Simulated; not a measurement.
# How long does CCSD(T) take for C4H4F2?

C4H4F2 (SMILES C=C(F)C(=C)F) has 10 atoms, and is taken here as neutral and with spin multiplicity 1. A run at the CCSD(T)/def2-TZVPP level (242 basis functions) finished in 87 s, on 4 threads of an Intel Xeon Platinum 8488C (Sapphire Rapids). Every run below took under five minutes.

Neighbour distances: C–F 1.34 Å, C–C 1.32 to 1.46 Å, C–H 1.08 Å. Single points, run with an electronic-structure code. Hardware for each run: 4 threads of an Intel Xeon Platinum 8488C (Sapphire Rapids).

| Method | Basis | Energy (hartree) | Correlation energy (hartree) | HOMO–LUMO gap (eV) | Wall time | Notes |
| --- | --- | --- | --- | --- | --- | --- |
| LDA | def2-TZVPP (242 functions) | −351.91901 | – | 4.00 | 0.75 s |  |
| revPBE-D4 | def2-TZVPP (242 functions) | −354.52870 | – | 4.05 | 1.1 s |  |
| B97M-V | def2-TZVPP (242 functions) | −354.55165 | – | 4.45 | 4.0 s |  |
| r²SCAN-D4 | def2-TZVPP (242 functions) | −354.44385 | – | 4.37 | 2.4 s | also forces |
| CAM-B3LYP-D4 | def2-TZVPP (242 functions) | −354.49151 | – | 8.39 | 2.1 s |  |
| HSE06-D4 | def2-TZVPP (242 functions) | −354.22481 | – | 5.25 | 2.0 s |  |
| PBE0-D4 | def2-TZVPP (242 functions) | −354.24183 | – | 6.02 | 1.8 s |  |
| B2PLYP | def2-TZVPP (242 functions) | −354.37082 | – | – | 3.7 s | 6 frozen orbitals |
| MP2 | def2-QZVPP (462 functions) | −354.00292 | −1.21308 | – | 16 s | 6 frozen orbitals |
| RPA@PBE | def2-TZVPP (242 functions) | −354.46448 | −1.75745 | – | 3.4 s | 6 frozen orbitals |
| CCSD(T) | def2-TZVPP (242 functions) | −353.97248 | −1.19790 | – | 87 s | 6 frozen orbitals |

At the same numerical settings on the same kind of machine, B2PLYP/def2-TZVPP took about 3.4 times as long as revPBE-D4/def2-TZVPP, RPA@PBE/def2-TZVPP about 3.1 times and CCSD(T)/def2-TZVPP about 79 times. No ratio to revPBE-D4/def2-TZVPP is drawn for r²SCAN-D4/def2-TZVPP or MP2/def2-QZVPP, since the runs differ in settings.

The CCSD(T)/def2-TZVPP run was launched with `dft run in.yaml --threads 4 --pin off --events-out ev --progress --plain --max-ram 10444MiB`.

Each time is the wall time of a single run on a shared host, where other jobs can slow it. The program was a development build of December 2026, and later builds may differ in speed. Unless noted, its times include a search for a lower state from other starts. Results belong to these settings; their convergence is not shown here.
